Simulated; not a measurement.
# GaH3BrF: results and run times by method

GaH3BrF has 6 atoms, and is taken here as neutral and with spin multiplicity 1. A geometry optimisation at the B3LYP-D4/def2-SVP level (93 basis functions) finished in 14 s, on 2 threads of an Intel Xeon 6975P-C (Granite Rapids). Every run below took under a minute.

Neighbour distances at the start: Ga–F 1.79 Å, Br–H 1.48 Å, Ga–H 1.56 Å. No bond of normal length joins GaH2F and HBr, which come within 2.17 Å. Geometry optimisation, computed with an electronic-structure code. Settings: def2-SVP (93 functions); unrestricted. B3LYP-D4 took 14 s on 2 threads of an Intel Xeon 6975P-C (Granite Rapids). Result: energy −4600.13682 hartree, dipole 1.18 D.

Neighbour distances at the start: Ga–F 1.80 Å, Br–H 1.48 Å, Ga–H 1.58 Å. No bond of normal length joins GaH2F and HBr, which come within 2.17 Å. Geometry optimisation, computed with an electronic-structure code. Settings: def2-SVP (93 functions). BLYP-D4 took 19 s on 2 threads of an Intel Xeon Platinum 8488C (Sapphire Rapids). Result: energy −4600.14760 hartree, dipole 0.93 D.

The B3LYP-D4 run was launched with `dft run input.yaml --threads 2 --pin off --max-ram 3072MiB --backend cpu --events-out ev --progress --plain --runs-dir out`.

Times are wall-clock times, each measured once on a shared host, where other jobs can slow it. The times of the program are those of a development build of December 2026. Unless noted, its times include a search for a lower state from other starts. Results belong to these settings; their convergence is not shown here.
